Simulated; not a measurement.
# How long does r²SCAN take for Mg2SnN2?

The system is a crystal of composition Mg2SnN2. A run at the r²SCAN level (10 atoms, 12×12×4 k mesh) finished in 7.6 min, on 1 thread of an Intel Xeon at 2.7 GHz.

Cell: 10 atoms, space group P6_3mc, edges of 3.270, 3.270 and 15.750 Å, angles of 90°, 90° and 120°, 14.59 Å³ per atom. Single points with forces and stress, computed with an electronic-structure code. Settings: no spin polarisation. Each one ran with 1 thread of an Intel Xeon at 2.7 GHz.

| Method | Basis | k mesh | Gap (eV) | Pressure (GPa) | Largest force (eV/Å) | Wall time | Notes |
| --- | --- | --- | --- | --- | --- | --- | --- |
| PBE | PAW, 420 eV | 6×6×1 | 0.57 | 0.0 | 0.020 | 4.7 s |  |
| r²SCAN | PAW, 500 eV | 12×12×4 | 0.88 | −3.1 | 0.388 | 7.6 min | also bands on a path, DOS, Bader charges, populations and fields on a grid |

No ratio is drawn from the two times, since the runs differ in settings.

The r²SCAN run was launched with `dft run input.yaml --threads 1 --pin off --max-ram 2560MiB --backend cpu --events-out ev --progress --plain --runs-dir out`.

Each time is the wall time of a single run on a host shared with other jobs, which makes it rough. The program was a development build of December 2026, and later builds may differ in speed. Gaps are read on the k mesh, which can miss the band edges. Results belong to these settings; their convergence is not shown here.
